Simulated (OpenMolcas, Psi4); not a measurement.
How long does CCSD(T) take for C3H4?

C3H4 (SMILES [CH]C=C) has 7 atoms, and is taken here as neutral and with spin multiplicity 3, which need not be its ground state.

Neighbour distances: C–C 1.34 to 1.38 Å, C–H 1.07 to 1.10 Å. Single points, run with OpenMolcas 26.06.

Method   Basis                        Energy (hartree)  Dipole (D)  Wall time  Hardware                                               Notes
SVWN5    STO-3G (19 functions)        −113.99985        0.49        8.1 s      1 thread, Intel Xeon Platinum 8488C (Sapphire Rapids)  unrestricted; also forces
TPSS     aug-cc-pVDZ (105 functions)  −116.61486        0.69        1.9 min    1 thread, Intel Xeon Platinum 8488C (Sapphire Rapids)  unrestricted; also forces
HF       def2-SVP (62 functions)      −115.74529        0.57        4.5 s      1 thread, Intel Xeon Platinum 8488C (Sapphire Rapids)  unrestricted; also forces
B3LYP    6-31G* (53 functions)        −116.57455        0.67        28 s       1 thread, Intel Xeon Platinum 8488C (Sapphire Rapids)  unrestricted; Cartesian functions; also forces
PBE0     def2-SVP (62 functions)      −116.34417        0.67        28 s       1 thread, Intel Xeon Platinum 8488C (Sapphire Rapids)  unrestricted; also forces
CCSD(T)  6-311G (51 functions)        −116.08644        –           8.4 s      1 thread, Arm Neoverse V1                              3 frozen orbitals; restricted open-shell

With matching settings and hardware, PBE0/def2-SVP took about 6.2 times as long as HF/def2-SVP. No ratio to HF/def2-SVP is drawn for B3LYP/6-31G* or CCSD(T)/6-311G, since the runs differ in hardware or settings. ⟨S²⟩ of the unrestricted determinant reaches 2.23, against 2.00 for a pure spin state.

The geometry is the same as above. Single points, computed with Psi4 1.11. Settings: unrestricted.

Method   Basis                      Energy (hartree)  Correlation energy (hartree)  Dipole (D)  Hardware                                               Notes
BP86     def2-TZVP (117 functions)  −116.61312        –                             0.74        1 thread, Intel Xeon Platinum 8488C (Sapphire Rapids)  also forces
B3LYP    6-31G* (50 functions)      −116.57198        –                             0.67        1 thread, Intel Xeon Platinum 8175M (Skylake)
CCSD(T)  def2-SVPD (92 functions)   −116.15829        −0.41039                      –           1 thread, Intel Xeon Platinum 8488C (Sapphire Rapids)  3 frozen orbitals

No ratio to BP86/def2-TZVP is drawn for B3LYP/6-31G* or CCSD(T)/def2-SVPD, since the runs differ in hardware or settings. ⟨S²⟩ of the unrestricted determinant reaches 2.22, against 2.00 for a pure spin state.

The CCSD(T)/def2-SVPD run was launched with:
    psi4 -n 1 c3h4.in c3h4.out

Each time is the wall time of a single run on a shared host, where other jobs can slow it. The results hold for the settings shown, and need not be converged.
